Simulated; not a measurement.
What r²SCAN and HSE06 cost for Al32P32H

The system is a supercell of composition Al32P32H with a charge of −1 per cell. A run at the HSE06 level (65 atoms, 1×1×1 shifted k mesh) needed 10 s, on one NVIDIA GB200 GPU and 8 threads of an Arm Neoverse V2. Every run below took under a minute.

Cell: 65 atoms, edges of 10.940 Å, angles of 90°, 20.14 Å³ per atom. Single points with forces, populations and analysis of states, computed with an electronic-structure code. Settings: a 1×1×1 shifted k mesh; no spin polarisation; symmetry off. Hardware for each run: one NVIDIA GB200 GPU and 8 threads of an Arm Neoverse V2.

Method  Basis        Gap (eV)  Largest force (eV/Å)  Wall time
r²SCAN  PAW, 500 eV  2.38      0.157                 3.8 s
HSE06   PAW, 420 eV  2.76      0.143                 10 s

No ratio is drawn from the two times, since the runs differ in settings.

The HSE06 run was launched with:
    dft run in.yaml --threads 8 --pin off --max-ram 118750MiB --runs-dir r --events-out ev --progress --plain --backend cuda --devices 0, --max-vram 170GiB

Times are wall-clock times, each measured once on a shared host, where other jobs can slow it. Other jobs may have used the GPU too. The times of the program are those of a development build of December 2026. Gaps lie between the cell's highest filled and lowest empty level on the k mesh. The results hold for the settings shown, and need not be converged.
